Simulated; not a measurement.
# C2H4ClI at 2 levels of theory: results, times and hardware

C2H4ClI has 8 atoms, and is taken here with a charge of −1 and with spin multiplicity 2. A run at the B3LYP5/def2-mTZVPP level (121 basis functions) needed 4.6 s, on 4 threads of an Arm Neoverse V1. Every run below took under ten seconds.

Neighbour distances: C–I 2.14 Å, C–Cl 1.78 Å, C–C 1.50 Å, C–H 1.09 Å. Single point, computed with an electronic-structure code. Settings: def2-mTZVPP (121 functions); restricted open-shell; core potential. B3LYP5 took 4.6 s on 4 threads of an Arm Neoverse V1. Result: energy −836.32850 hartree.

Another geometry was used too. Neighbour distances: C–I 2.15 Å, C–Cl 1.68 Å, C–C 1.38 Å, C–H 0.88 to 1.33 Å. The geometry need not be a minimum. Single point, computed with an electronic-structure code. Settings: def2-TZVPD (215 functions); unrestricted; core potential. PBEsol-D3(BJ) took 9.0 s on 4 threads of an Arm Neoverse V1. Result: energy −834.84584 hartree.

The B3LYP5/def2-mTZVPP run was launched with `dft run in.yaml --threads 4 --pin off --events-out ev --progress --plain --max-ram 10444MiB`.

Times are wall-clock times, each measured once on a shared host, where other jobs can slow it. The program was a development build of December 2026, and later builds may differ in speed. Unless noted, its times include a search for a lower state from other starts. Results belong to these settings; their convergence is not shown here.
